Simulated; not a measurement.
# Timings for TiSi8O16: PBE, r²SCAN and more

The system is a supercell of composition TiSi8O16 with a charge of +2 per cell. A run at the r²SCAN level (25 atoms, 1×1×1 shifted k mesh) needed 9.6 s, on 8 threads of an Intel Xeon Platinum 8259CL (Cascade Lake).

Cell: 25 atoms, edges of 8.726, 8.726 and 7.186 Å, angles of 65.7°, 65.7° and 48.6°, 14.65 Å³ per atom. Single points with forces, run with an electronic-structure code. Settings: a 1×1×1 shifted k mesh; spin-polarised; total moment held. Each one ran with 8 threads of an Intel Xeon Platinum 8259CL (Cascade Lake).
- LDA (plane waves to 420 eV with PAW (an earlier set)): 3.8 s; gap 0.25 eV, net moment 2.00 μB
- PBE (plane waves to 550 eV with PAW (an earlier set)): 6.2 s; gap 0.72 eV, largest force 0.031 eV/Å, net moment 2.00 μB
- r²SCAN (plane waves to 500 eV with PAW (an earlier set)): 9.6 s; gap 1.53 eV, largest force 0.308 eV/Å, net moment 2.00 μB

No ratio to PBE is drawn for r²SCAN, since the runs differ in settings.

The r²SCAN run was launched with `dft run input.yaml --threads 8 --pin off --max-ram 18841MiB --backend cpu --events-out ev --progress --plain --runs-dir out`.

Times are wall-clock times, each measured once on a shared host, where other jobs can slow it. The program was a development build of December 2026, and later builds may differ in speed. With spin, its times can include a search for a lower state. Gaps lie between the cell's highest filled and lowest empty level on the k mesh. The 1×1×1 mesh is coarse, and a denser one would cost more. Some runs may not have reached the lowest state. The results hold for the settings shown, and need not be converged.
